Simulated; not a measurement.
# CH5BCaGe: results and run times by method

CH5BCaGe has 9 atoms, and is taken here as neutral and with spin multiplicity 1. A run at the CCSD(T)/def2-SVP level (109 basis functions) needed 21 s, on 2 threads of an Intel Xeon at 2.7 GHz.

Neighbour distances include: Ca–Ge 2.76 Å, B–Ge 2.05 Å, Ca–B 2.49 Å, B–C 1.58 Å. Single points, computed with an electronic-structure code. Each one ran with 2 threads of an Intel Xeon at 2.7 GHz.
- PBE0 (def2-TZVPD, 209 functions; also forces): 14 s; energy −2820.02281 hartree, HOMO–LUMO gap 2.34 eV, dipole 8.09 D
- MP2 (def2-TZVPP, 216 functions; 16 frozen orbitals): 16 s; energy −2818.31908 hartree, correlation energy −0.76466 hartree
- CCSD(T) (def2-SVP, 109 functions; 16 frozen orbitals): 21 s; energy −2817.79776 hartree, correlation energy −0.66525 hartree

No ratio to PBE0/def2-TZVPD is drawn for MP2/def2-TZVPP or CCSD(T)/def2-SVP, since the runs differ in settings.

The CCSD(T)/def2-SVP run was launched with `dft run input.yaml --threads 2 --pin off --max-ram 4350MiB --events-out events.jsonl --progress --plain --runs-dir runs`.

Each time is the wall time of a single run on a host shared with other jobs, which makes it rough. The times of the program are those of a development build of December 2026. Unless noted, its times include a search for a lower state from other starts. Results belong to these settings; their convergence is not shown here.
